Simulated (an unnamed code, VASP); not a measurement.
# Bi2Te3: results and run times by method

The system is a crystal of composition Bi2Te3. A relaxation of cell and atoms at the r²SCAN+rVV10 level (10 atoms, 4×4×4 k mesh) finished in 3.7 min in the unnamed code, on 4 threads of an Arm Neoverse V1.

Starting cell: 10 atoms, space group C2/c, edges of 7.597, 7.597 and 7.598 Å, angles of 99.4°, 99.4° and 119.9°, 35.91 Å³ per atom. Relaxation of cell and atoms, run with the unnamed code. Further output: fields on a grid. Settings: plane waves to 500 eV with PAW; a 4×4×4 k mesh; no spin polarisation. r²SCAN+rVV10 took 3.7 min on 4 threads of an Arm Neoverse V1. Result: relaxed volume 36.52 Å³/atom, gap 0.36 eV.

The cell is the same as at the start above. Single point with forces, stress and fields on a grid, run with VASP 6.6.1. Settings: plane waves to 500 eV with PAW (Bi_d, Te); a 4×4×4 k mesh; no spin polarisation; PBEsol. Result: gap 0.17 eV, pressure 0.0 GPa, largest force 0.018 eV/Å.

The r²SCAN+rVV10 run was launched with `dft run input.yaml --threads 4 --pin off --max-ram 4608MiB --backend cpu --events-out ev --progress --plain --runs-dir out`.

Times are wall-clock times, each measured once on a shared host, where other jobs can slow it. The unnamed code was a development build of December 2026, and later builds may differ in speed. Gaps are read on the k mesh, which can miss the band edges. The results hold for the settings shown, and need not be converged.
